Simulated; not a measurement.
Hf7VO16: results and run times by method

The system is a supercell of composition Hf7VO16 with a charge of +1 per cell. A run at the r²SCAN level (24 atoms, 3×3×3 k mesh) needed 52 s, on 1 thread of an AMD EPYC 7R43 (Zen 3). Every run below took under five minutes.

Starting cell: 24 atoms, edges of 7.234 Å, angles of 60°, 11.15 Å³ per atom. Relaxation of the atoms, run with an electronic-structure code. Further output: populations and field gradients. Settings: plane waves to 420 eV with PAW; a 3×3×3 k mesh; no spin polarisation. PBE took 70 s on 1 thread of an AMD EPYC 7R43 (Zen 3). Result: gap 0.20 eV.

Cell: 24 atoms, edges of 7.234 Å, angles of 60°, 11.15 Å³ per atom. Its atoms' positions may differ from those above. Single point with forces, stress, populations and field gradients, run with an electronic-structure code. Settings: plane waves to 500 eV with PAW; a 3×3×3 k mesh; no spin polarisation. r²SCAN took 52 s on 1 thread of an AMD EPYC 7R43 (Zen 3). Result: gap 0.48 eV, largest force 0.018 eV/Å.

The r²SCAN run was launched with:
    dft run input.yaml --threads 1 --pin off --max-ram 3072MiB --backend cpu --events-out ev --progress --plain --runs-dir out

Times are wall-clock times, each measured once on a host shared with other jobs, which makes it rough. The times of the program are those of a development build of December 2026. Gaps lie between the cell's highest filled and lowest empty level on the k mesh. The results hold for the settings shown, and need not be converged.
